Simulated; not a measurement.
# What PBEsol and HSE06 cost for Mg63BiO64

The system is a supercell of composition Mg63BiO64 with a charge of +1 per cell. A run at the HSE06 level (128 atoms, 1×1×1 shifted k mesh) took 58 s, on one NVIDIA GB300 GPU and 8 threads of an Arm Neoverse V2. Every run below took under a minute.

Cell: 128 atoms, edges of 11.920 Å, angles of 60°, 9.36 Å³ per atom. Single point with forces, populations and analysis of states, computed with an electronic-structure code. Settings: plane waves to 420 eV with PAW; a 1×1×1 shifted k mesh; no spin polarisation; symmetry off. HSE06 took 58 s on one NVIDIA GB300 GPU and 8 threads of an Arm Neoverse V2. Result: gap 5.31 eV, largest force 0.141 eV/Å.

Starting cell: 128 atoms, edges of 11.920 Å, angles of 60°, 9.36 Å³ per atom. Its atoms' positions may differ from those above. Relaxation of the atoms, run with an electronic-structure code. Further output: populations. Settings: plane waves to 420 eV with PAW; a 1×1×1 shifted k mesh; no spin polarisation; symmetry off. PBEsol took 8.5 s on one NVIDIA GB300 GPU and 8 threads of an Arm Neoverse V2. Result: gap 3.93 eV.

The HSE06 run was launched with `dft run in.yaml --threads 8 --pin off --max-ram 118750MiB --runs-dir r --events-out ev --progress --plain --backend cuda --devices 0,`.

Each time is the wall time of a single run on a host shared with other jobs, which makes it rough. Other jobs may have used the GPU too. The times of the program are those of a development build of December 2026. Gaps lie between the cell's highest filled and lowest empty level on the k mesh. Results belong to these settings; their convergence is not shown here.
